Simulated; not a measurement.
# What PBE and CCSD(T) cost for C2H6AlB

C2H6AlB (SMILES C=B[CH2][AlH2]) has 10 atoms, and is taken here as neutral and with spin multiplicity 1. A run at the CCSD(T)/def2-TZVPP level (219 basis functions) finished in 87 s, on 2 threads of an Intel Xeon Platinum 8259CL (Cascade Lake).

Neighbour distances: Al–C 1.98 Å, B–C 1.39 to 1.49 Å, Al–H 1.58 Å, C–H 1.09 Å. Single points, computed with an electronic-structure code. Settings: def2-TZVPP (219 functions). Each one ran with 2 threads of an Intel Xeon Platinum 8259CL (Cascade Lake).

| Method | Energy (hartree) | Correlation energy (hartree) | HOMO–LUMO gap (eV) | Wall time | Notes |
| --- | --- | --- | --- | --- | --- |
| PBE-D4 | −346.79605 | – | – | 4.7 s |  |
| r²SCAN-D4 | −346.99256 | – | – | 8.0 s |  |
| B3LYP-D4 | −347.13689 | – | – | 6.0 s |  |
| PBE0-D4 | −346.83861 | – | 4.16 | 6.5 s |  |
| ωB97M-V | −347.01000 | – | – | 15 s |  |
| CCSD(T) | −346.39946 | −0.57758 | – | 87 s | 8 frozen orbitals |

On like hardware and at like settings, r²SCAN-D4 took about 1.7 times as long as PBE-D4, ωB97M-V about 3.2 times and CCSD(T) about 18 times.

The CCSD(T) run was launched with `dft run in.yaml --threads 2 --pin off --events-out ev --progress --plain --max-ram 4352MiB`.

Each time is the wall time of a single run on a shared host, where other jobs can slow it. The program was a development build of December 2026, and later builds may differ in speed. Unless noted, its times include a search for a lower state from other starts. The results hold for the settings shown, and need not be converged.
